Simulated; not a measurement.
# Zr7BO15: results and run times by method

The system is a supercell of composition Zr7BO15 with a charge of +1 per cell. A run at the HSE06 level (23 atoms, 1×1×1 shifted k mesh) finished in 11 s, on 8 threads of an Intel Xeon Platinum 8259CL (Cascade Lake), building on an earlier run. Every run below took under a minute.

Cell: 23 atoms, edges of 7.358 Å, angles of 121°, 121° and 88.2°, 12.05 Å³ per atom. Single points with forces, run with an electronic-structure code. Settings: a 1×1×1 shifted k mesh; no spin polarisation. Each one ran with 8 threads of an Intel Xeon Platinum 8259CL (Cascade Lake).

| Method | Basis | Gap (eV) | Largest force (eV/Å) | Wall time | Notes |
| --- | --- | --- | --- | --- | --- |
| PBE | PAW (an earlier set), 550 eV | 3.89 | 0.026 | 2.3 s |  |
| r²SCAN | PAW (an earlier set), 500 eV | 4.29 | 0.201 | 3.0 s |  |
| HSE06 | PAW (an earlier set), 420 eV | 5.41 | 0.332 | 11 s | started from an earlier run; also populations and analysis of states |

No ratio to PBE is drawn for r²SCAN or HSE06, since the runs differ in settings.

The HSE06 run was launched with `dft run input.yaml --threads 8 --pin off --max-ram 18841MiB --backend cpu --events-out ev --progress --plain --runs-dir out`.

Each time is the wall time of a single run on a host shared with other jobs, which makes it rough. The times of the program are those of a development build of December 2026. Gaps lie between the cell's highest filled and lowest empty level on the k mesh. The 1×1×1 mesh is coarse, and a denser one would cost more. Results belong to these settings; their convergence is not shown here.
